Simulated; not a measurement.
# What PBE and RPA@PBE cost for Zr3O4

Zr3O4 has 7 atoms, and is taken here with a charge of +1 and with spin multiplicity 2. A run at the RPA@PBE/def2-TZVP level (244 basis functions) took 21 s, on 4 threads of an Arm Neoverse V1, building on an earlier run.

Neighbour distances: Zr–Zr 2.63 to 2.88 Å, Zr–O 1.90 to 2.23 Å, O–O 1.46 Å. Single points, run with an electronic-structure code. Settings: unrestricted; no search from other starts. Each run used 4 threads of an Arm Neoverse V1.

| Method | Basis | Energy (hartree) | Correlation energy (hartree) | Wall time | Notes |
| --- | --- | --- | --- | --- | --- |
| BLYP-D4 | def2-TZVP (244 functions) | −442.03993 | – | 12 s | core potential; started from an earlier run |
| PBE-D4 | def2-TZVP (244 functions) | −441.89252 | – | 12 s | core potential; started from an earlier run; also forces |
| r²SCAN-D4 | def2-TZVP (244 functions) | −442.05818 | – | 54 s | core potential; started from an earlier run |
| HF | STO-3G (101 functions) | −10805.35782 | – | 9.0 s |  |
| LC-ωPBE | def2-TZVP (244 functions) | −441.91373 | – | 36 s | core potential; started from an earlier run |
| PBE0-D4 | def2-TZVP (244 functions) | −441.76406 | – | 23 s | core potential; started from an earlier run |
| B2PLYP | def2-TZVP (244 functions) | −441.64086 | – | 49 s | 4 frozen orbitals; core potential; started from an earlier run |
| MP2 | def2-TZVP (244 functions) | −440.87445 | −1.80611 | 18 s | 4 frozen orbitals; core potential; started from an earlier run |
| RPA@PBE | def2-TZVP (244 functions) | −441.62454 | −2.74065 | 21 s | 4 frozen orbitals; core potential; started from an earlier run |

No ratio to PBE-D4/def2-TZVP is drawn for the higher levels, since the runs differ in settings. ⟨S²⟩ of the unrestricted determinant reaches 1.94, against 0.75 for a pure spin state.

The RPA@PBE/def2-TZVP run was launched with `dft run in.yaml --threads 4 --pin off --events-out ev --progress --plain --max-ram 4787MiB`.

Each time is the wall time of a single run on a shared host, where other jobs can slow it. The program was a development build of December 2026, and later builds may differ in speed. The results hold for the settings shown, and need not be converged.
